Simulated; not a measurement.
# How long does r²SCAN take for Sc3Nb?

The system is a crystal of composition Sc3Nb. A relaxation of cell and atoms at the r²SCAN level (4 atoms, 4×4×4 k mesh) needed 18 s, on 1 thread of an Arm Neoverse V2.

Starting cell: 4 atoms, space group Fm-3m, edges of 5.118 Å, angles of 60°, 23.69 Å³ per atom. Relaxations of cell and atoms, computed with an electronic-structure code. Settings: a 4×4×4 k mesh; no spin polarisation.

| Method | Basis | Relaxed volume (Å³/atom) | Gap (eV) | Wall time | Hardware |
| --- | --- | --- | --- | --- | --- |
| PBE | PAW, 420 eV | 21.96 | none | 5.1 s | 1 thread, Intel Xeon 6975P-C (Granite Rapids) |
| r²SCAN | PAW, 500 eV | 22.01 | none | 18 s | 1 thread, Arm Neoverse V2 |

No ratio is drawn from the two times, since the runs differ in hardware and settings.

The r²SCAN run was launched with `dft run input.yaml --threads 1 --pin off --max-ram 3072MiB --backend cpu --events-out ev --progress --plain --runs-dir out`.

Each time is the wall time of a single run on a host shared with other jobs, which makes it rough. The times of the program are those of a development build of December 2026. Results belong to these settings; their convergence is not shown here.
